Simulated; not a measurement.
# Timings for SiSbH3ClF: r²SCAN, CCSD(T) and more

SiSbH3ClF (SMILES F[SiH](Cl)[SbH2]) has 7 atoms, and is taken here as neutral and with spin multiplicity 1. A run at the CCSD(T)/def2-SVP level (91 basis functions) needed 3.3 s, on 2 threads of an Intel Xeon 6975P-C (Granite Rapids). Every run below took under ten seconds.

Neighbour distances include: Si–Sb 2.56 Å, Si–Cl 2.06 Å, Si–F 1.62 Å, Sb–H 1.72 Å. Single points, run with an electronic-structure code. Settings: core potential. Each run used 2 threads of an Intel Xeon 6975P-C (Granite Rapids).

| Method | Basis | Energy (hartree) | Correlation energy (hartree) | HOMO–LUMO gap (eV) | Dipole (D) | Wall time | Notes |
| --- | --- | --- | --- | --- | --- | --- | --- |
| PBE0 | def2-TZVPD (212 functions) | −1091.41277 | – | 6.67 | 1.75 | 4.5 s | also forces |
| MP2 | def2-TZVPP (207 functions) | −1089.97465 | −0.91237 | – | – | 2.9 s | 15 frozen orbitals |
| CCSD(T) | def2-SVP (91 functions) | −1089.24282 | −0.58873 | – | – | 3.3 s | 15 frozen orbitals |

No ratio to PBE0/def2-TZVPD is drawn for MP2/def2-TZVPP or CCSD(T)/def2-SVP, since the runs differ in settings.

Another geometry was used too. Neighbour distances include: Si–Sb 2.52 Å, Si–Cl 2.02 Å, Si–F 1.62 Å, Sb–H 1.69 Å. Single point, computed with an electronic-structure code. Settings: def2-SVP (91 functions); no search from other starts; core potential. r²SCAN-D4 took 0.76 s on 2 threads of an Intel Xeon 6975P-C (Granite Rapids). Result: energy −1091.36456 hartree, HOMO–LUMO gap 5.48 eV.

The CCSD(T)/def2-SVP run was launched with `dft run input.yaml --threads 2 --pin off --max-ram 5220MiB --events-out events.jsonl --progress --plain --runs-dir runs`.

Times are wall-clock times, each measured once on a shared host, where other jobs can slow it. The times of the program are those of a development build of December 2026. Unless noted, its times include a search for a lower state from other starts. The results hold for the settings shown, and need not be converged.
